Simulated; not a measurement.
Timings for C6H10BF: r²SCAN, CCSD(T) and more

C6H10BF (SMILES C#CCB(F)CCC) has 18 atoms, and is taken here as neutral and with spin multiplicity 1. A run at the CCSD(T)/def2-SVP level (162 basis functions) needed 52 s, on 4 threads of an Arm Neoverse V2. Every run below took under a minute.

Neighbour distances: B–F 1.33 Å, C–C 1.21 to 1.54 Å, B–C 1.56 to 1.59 Å, C–H 1.07 to 1.11 Å. Single points, run with an electronic-structure code. Hardware for each run: 4 threads of an Arm Neoverse V2.

Method   Basis                       Energy (hartree)  Correlation energy (hartree)  Wall time  Notes
MP2      def2-TZVPP (388 functions)  −358.64421        −1.33927                      11 s       8 frozen orbitals
CCSD(T)  def2-SVP (162 functions)    −358.09239        −1.19268                      52 s       8 frozen orbitals

No cost ratio is given, since the runs differ in settings.

Another geometry was used too. Neighbour distances: B–F 1.33 Å, C–C 1.20 to 1.53 Å, B–C 1.58 to 1.59 Å, C–H 1.05 to 1.10 Å. Single point, run with an electronic-structure code. Settings: def2-SVP (162 functions); no search from other starts. r²SCAN-D4 took 1.9 s on 4 threads of an Arm Neoverse V2. Result: energy −358.87706 hartree.

The CCSD(T)/def2-SVP run was launched with:
    dft run input.yaml --threads 4 --pin off --max-ram 7830MiB --events-out events.jsonl --progress --plain --runs-dir runs

Times are wall-clock times, each measured once on a shared host, where other jobs can slow it. The times of the program are those of a development build of December 2026. Unless noted, its times include a search for a lower state from other starts. The results hold for the settings shown, and need not be converged.
